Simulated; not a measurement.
# The cost of calculations on InBSi2H3F

InBSi2H3F has 8 atoms, and is taken here as neutral and with spin multiplicity 1. A run at the r²SCAN-D4/def2-SVP level (105 basis functions) finished in 2.1 s, on 2 threads of an Intel Xeon Platinum 8375C (Ice Lake). Every run below took under ten seconds.

Neighbour distances include: In–Si 2.85 to 2.97 Å, In–F 2.21 Å, B–Si 1.95 to 2.05 Å, Si–H 1.52 Å. Single points, run with an electronic-structure code. Each one ran with 2 threads of an Intel Xeon Platinum 8375C (Ice Lake).

| Method | Basis | Energy (hartree) | HOMO–LUMO gap (eV) | Wall time | Notes |
| --- | --- | --- | --- | --- | --- |
| r²SCAN-D4 | def2-SVP (105 functions) | −895.21644 | 1.28 | 2.1 s | no search from other starts; core potential |
| HF | STO-3G (58 functions) | −6378.03482 | – | 1.9 s |  |

No ratio is drawn from the two times, since the runs differ in settings.

The r²SCAN-D4/def2-SVP run was launched with `dft run input.yaml --threads 2 --pin off --max-ram 4350MiB --events-out events.jsonl --progress --plain --runs-dir runs`.

Each time is the wall time of a single run on a host shared with other jobs, which makes it rough. The program was a development build of December 2026, and later builds may differ in speed. Unless noted, its times include a search for a lower state from other starts. Results belong to these settings; their convergence is not shown here.
